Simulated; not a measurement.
# ZnBNHCl at 11 levels of theory: results, times and hardware

ZnBNHCl has 5 atoms, and is taken here as neutral and with spin multiplicity 1. A run at the CCSD(T)/def2-TZVPP level (182 basis functions) finished in 58 s, on 2 threads of an Arm Neoverse V1. Every run below took under a minute.

Neighbour distances: B–Cl 1.69 Å, B–N 1.23 Å, N–H 0.99 Å. No bond of normal length joins BNHCl and Zn, which come within 3.58 Å. Single points, computed with an electronic-structure code. Each one ran with 2 threads of an Arm Neoverse V1.

| Method | Basis | Energy (hartree) | Correlation energy (hartree) | HOMO–LUMO gap (eV) | Dipole (D) | Wall time | Notes |
| --- | --- | --- | --- | --- | --- | --- | --- |
| LDA | def2-TZVPP (182 functions) | −2314.78216 | – | 4.55 | – | 1.2 s |  |
| revPBE-D4 | def2-TZVPP (182 functions) | −2319.67604 | – | 4.51 | – | 2.0 s |  |
| B97M-V | def2-TZVPP (182 functions) | −2319.41449 | – | 4.53 | – | 8.5 s |  |
| r²SCAN-D4 | def2-TZVPP (182 functions) | −2319.78849 | – | 5.02 | 0.43 | 5.5 s | also forces |
| HSE06-D4 | def2-TZVPP (182 functions) | −2319.37405 | – | 5.14 | – | 3.6 s |  |
| PBE0-D4 | def2-TZVPP (182 functions) | −2319.38782 | – | 5.90 | – | 3.1 s |  |
| ωB97X-V | def2-TZVPP (182 functions) | −2319.61502 | – | 9.67 | – | 8.5 s |  |
| PBE-QIDH | def2-TZVPP (182 functions) | −2319.03413 | – | – | – | 5.5 s | 16 frozen orbitals |
| MP2 | def2-QZVPP (314 functions) | −2318.21502 | −1.05196 | – | – | 14 s | 16 frozen orbitals |
| RPA@PBE | def2-TZVPP (182 functions) | −2318.43459 | −1.38922 | – | – | 4.6 s | 16 frozen orbitals |
| CCSD(T) | def2-TZVPP (182 functions) | −2318.09934 | −0.99259 | – | – | 58 s | 16 frozen orbitals |

With matching settings and hardware, PBE-QIDH/def2-TZVPP took about 4.4 times as long as LDA/def2-TZVPP, RPA@PBE/def2-TZVPP about 3.6 times and CCSD(T)/def2-TZVPP about 46 times. No ratio to LDA/def2-TZVPP is drawn for r²SCAN-D4/def2-TZVPP or MP2/def2-QZVPP, since the runs differ in settings.

The CCSD(T)/def2-TZVPP run was launched with `dft run in.yaml --threads 2 --pin off --events-out ev --progress --plain --max-ram 4352MiB`.

Times are wall-clock times, each measured once on a host shared with other jobs, which makes it rough. The times of the program are those of a development build of December 2026. Unless noted, its times include a search for a lower state from other starts. The results hold for the settings shown, and need not be converged.
